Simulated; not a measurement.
# How long does HSE06 take for Ge31?

The system is a supercell of composition Ge31 with a charge of −1 per cell. A run at the HSE06 level (31 atoms, 1×1×1 shifted k mesh) took 60 s, on one NVIDIA H100 GPU and 2 threads of an AMD EPYC 7R13 (Zen 3). Every run below took under five minutes.

Cell: 31 atoms, edges of 9.824 Å, angles of 109.5°, 23.55 Å³ per atom. Single points with forces, computed with an electronic-structure code. Settings: a 1×1×1 shifted k mesh; spin-polarised; total moment held. Hardware for each run: one NVIDIA H100 GPU and 2 threads of an AMD EPYC 7R13 (Zen 3).

| Method | Basis | Gap (eV) | Largest force (eV/Å) | Net moment (μB) | Wall time |
| --- | --- | --- | --- | --- | --- |
| LDA | PAW (an earlier set), 420 eV | 0.08 | 0.222 | 1.00 | 8.1 s |
| PBEsol | PAW (an earlier set), 420 eV | 0.14 | 0.081 | 1.00 | 3.8 s |
| r²SCAN | PAW (an earlier set), 500 eV | 0.39 | 0.248 | 1.00 | 5.4 s |
| HSE06 | PAW (an earlier set), 420 eV | – | 0.231 | – | 60 s |

No ratio to LDA is drawn for r²SCAN or HSE06, because of different settings or searches for a lower state. At one k point in this cell, the results of HSE06 may be off.

Each time is the wall time of a single run on a host shared with other jobs, which makes it rough. Other jobs may have used the GPU too. The times of the program are those of a development build of December 2026. With spin, its times can include a search for a lower state. Gaps lie between the cell's highest filled and lowest empty level on the k mesh. The 1×1×1 mesh is coarse, and a denser one would cost more. Results belong to these settings; their convergence is not shown here.
